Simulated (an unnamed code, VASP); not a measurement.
# What PBE and PBE0 cost for Na3SO4F

The system is a crystal of composition Na3SO4F. A run at the PBE0 level (9 atoms, 2×2×2 k mesh) needed 93 s in VASP, with 1 MPI rank on an Intel Xeon Platinum 8488C (Sapphire Rapids).

Starting cell: 9 atoms, space group R3m, edges of 4.882 Å, angles of 91.8°, 12.91 Å³ per atom. Relaxation of cell and atoms, computed with the unnamed code. Further output: DOS, populations and fields on a grid. Settings: plane waves to 420 eV with PAW; a 5×5×5 k mesh; no spin polarisation; started from an earlier run; PBE. Result: relaxed volume 23.39 Å³/atom, gap 4.54 eV.

Another cell: 9 atoms, space group R3m, edges of 4.878 Å, angles of 91.8°, 12.87 Å³ per atom. Single point with forces and stress, run with VASP 6.6.1. Settings: plane waves to 520 eV with PAW (F, Na_pv, O, S); a 2×2×2 k mesh; no spin polarisation. PBE0 (PRECFOCK = Fast) took 93 s with 1 MPI rank on an Intel Xeon Platinum 8488C (Sapphire Rapids). Result: gap 6.26 eV, pressure 23.9 GPa, largest force 1.903 eV/Å.

The forces show that the atoms are well away from equilibrium. The time of PBE0 includes a first step with PBE, which took 10 s.

Each step of the PBE0 run was launched with `mpirun -np 1 vasp_std > vasp.out`.

Times are wall-clock times, each measured once on a host shared with other jobs, which makes it rough. The unnamed code was a development build of December 2026. Gaps are read on the k mesh, which can miss the band edges. The results hold for the settings shown, and need not be converged.
